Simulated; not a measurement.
# The cost of calculations on GeSe5

GeSe5 has 6 atoms, and is taken here with a charge of −1 and with spin multiplicity 2. A run at the PBE0-D4/def2-SVP level (192 basis functions) finished in 31 s, on 4 threads of an Arm Neoverse V2. Every run below took under a minute.

Neighbour distances: Se–Se 2.33 to 2.40 Å, Ge–Se 2.18 to 2.39 Å. Single points, run with an electronic-structure code. Settings: def2-SVP (192 functions); unrestricted; no search from other starts. Hardware for each run: 4 threads of an Arm Neoverse V2.

| Method | Energy (hartree) | Wall time | Notes |
| --- | --- | --- | --- |
| PBE-D4 | −14081.16096 | 18 s | started from an earlier run |
| r²SCAN-D4 | −14083.22315 | 45 s | started from an earlier run |
| PBE0-D4 | −14081.57341 | 31 s |  |

No ratio to PBE-D4 is drawn for r²SCAN-D4 or PBE0-D4, because of different settings or a start from an earlier run. The highest filled level lies above zero in at least one run, where the extra charge is then held only by the finite basis.

The PBE0-D4 run was launched with `dft run in.yaml --threads 4 --pin off --events-out ev --progress --plain --max-ram 4787MiB`.

Times are wall-clock times, each measured once on a host shared with other jobs, which makes it rough. The times of the program are those of a development build of December 2026. Results belong to these settings; their convergence is not shown here.
